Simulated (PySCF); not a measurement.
# What OLYP and mPW1PW91 cost for CH13FSi6

CH13FSi6 (SMILES C[Si]1(F)[SiH2][SiH]([SiH3])[SiH]1[SiH3]) has 21 atoms, and is taken here as neutral and with spin multiplicity 1. An NMR calculation at the mPW1PW91/pcSseg-1 level (243 basis functions) finished in 46 s in PySCF, on 1 thread of an Intel Xeon Platinum 8581C (Emerald Rapids). Every run below took under a minute.

Neighbour distances include: Si–Si 2.31 to 2.40 Å, Si–F 1.64 Å, Si–C 1.90 Å, Si–H 1.46 to 1.49 Å. NMR calculations, computed with PySCF 2.14.0 (with in-house routines). Settings: pcSseg-1 (243 functions); density fitting. Hardware for each run: 1 thread of an Intel Xeon Platinum 8581C (Emerald Rapids).

| Method | Mean C shielding (ppm) | Mean H shielding (ppm) | HOMO–LUMO gap (eV) | Wall time | Notes |
| --- | --- | --- | --- | --- | --- |
| OLYP | 174.6 | 28.61 | 4.03 | 32 s | continuum solvent, tetrahydrofuran |
| mPW1PW91 | 177.8 | 28.63 | 5.73 | 46 s | continuum solvent, water |

No ratio is drawn from the two times, since the runs differ in settings.

Times are wall-clock times, each measured once on a host shared with other jobs, which makes it rough. The results hold for the settings shown, and need not be converged.
